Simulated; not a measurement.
# How long does RPA@PBE take for WOCl?

WOCl has 3 atoms, and is taken here as neutral and with spin multiplicity 2. A run at the RPA@PBE/def2-SVP level (64 basis functions) took 20 s, on 1 thread of an AMD EPYC 7R13 (Zen 3). Every run below took under a minute.

Neighbour distances: W–Cl 2.27 Å, W–O 1.68 Å. Single points, computed with an electronic-structure code. Settings: def2-SVP (64 functions); unrestricted; core potential. Hardware for each run: 1 thread of an AMD EPYC 7R13 (Zen 3).

| Method | Energy (hartree) | Correlation energy (hartree) | Dipole (D) | Wall time | Notes |
| --- | --- | --- | --- | --- | --- |
| PBE | −602.10152 | – | – | 19 s |  |
| r²SCAN | −602.29593 | – | 1.61 | 42 s | also forces |
| HF | −600.56186 | – | – | 11 s |  |
| B3LYP | −602.35372 | – | – | 10 s |  |
| BHLYP | −602.13841 | – | – | 9.5 s |  |
| PBE0 | −602.07260 | – | 1.79 | 13 s | also forces |
| B2PLYP | −601.90897 | – | – | 14 s | 10 frozen orbitals |
| RPA@PBE | −601.22753 | −0.72033 | – | 20 s | 10 frozen orbitals |

No ratio to PBE is drawn for the higher levels, because of different settings or searches for a lower state. ⟨S²⟩ of the unrestricted determinant reaches 1.73, against 0.75 for a pure spin state.

The RPA@PBE run was launched with `dft run in.yaml --threads 1 --pin off --events-out ev --progress --plain --max-ram 4096MiB --backend cpu`.

Each time is the wall time of a single run on a shared host, where other jobs can slow it. The times of the program are those of a development build of December 2026. Unless noted, its times include a search for a lower state from other starts. The results hold for the settings shown, and need not be converged.
